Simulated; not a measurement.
# What PBE and B3LYP cost for RuN

The system is a crystal of composition RuN. A run at the B3LYP level (2 atoms, 6×6×6 k mesh) needed 11 s, on one NVIDIA H100 GPU and 2 threads of an AMD EPYC 7R13 (Zen 3). Every run below took under five minutes.

Cell: 2 atoms, space group R3m, edges of 3.643 Å, angles of 44.6°, 10.84 Å³ per atom. Single points with forces and stress, computed with an electronic-structure code. Settings: plane waves to 420 eV with PAW; no spin polarisation.
- PBE (11×11×11 mesh): 2.7 s on 1 thread of an Intel Xeon at 2.3 GHz; no gap, pressure −0.1 GPa, largest force 0.055 eV/Å
- B3LYP (6×6×6 mesh): 11 s on one NVIDIA H100 GPU and 2 threads of an AMD EPYC 7R13 (Zen 3); no gap, pressure −0.4 GPa, largest force 0.344 eV/Å
- PBE0 (6×6×6 mesh): 16 s on one NVIDIA H100 GPU and 2 threads of an AMD EPYC 7R13 (Zen 3); no gap, pressure −13.7 GPa, largest force 0.574 eV/Å
- PBEsol0 (6×6×6 mesh): 17 s on one NVIDIA H100 GPU and 2 threads of an AMD EPYC 7R13 (Zen 3); no gap, pressure −20.4 GPa, largest force 0.669 eV/Å

No ratio to PBE is drawn for B3LYP, PBE0 or PBEsol0, since the runs differ in hardware and settings.

The starting cell is the same as above. Relaxation of cell and atoms, computed with an electronic-structure code. Settings: plane waves to 420 eV with PAW; a 6×6×6 k mesh; no spin polarisation. B3LYP took 1.8 min on one NVIDIA H100 GPU and 2 threads of an AMD EPYC 7R13 (Zen 3). Result: relaxed volume 10.86 Å³/atom, no gap.

Times are wall-clock times, each measured once on a shared host, where other jobs can slow it. Other jobs may have used the GPU too. The times of the program are those of a development build of December 2026. The 6×6×6 mesh is coarse, and a denser one would cost more. The results hold for the settings shown, and need not be converged.
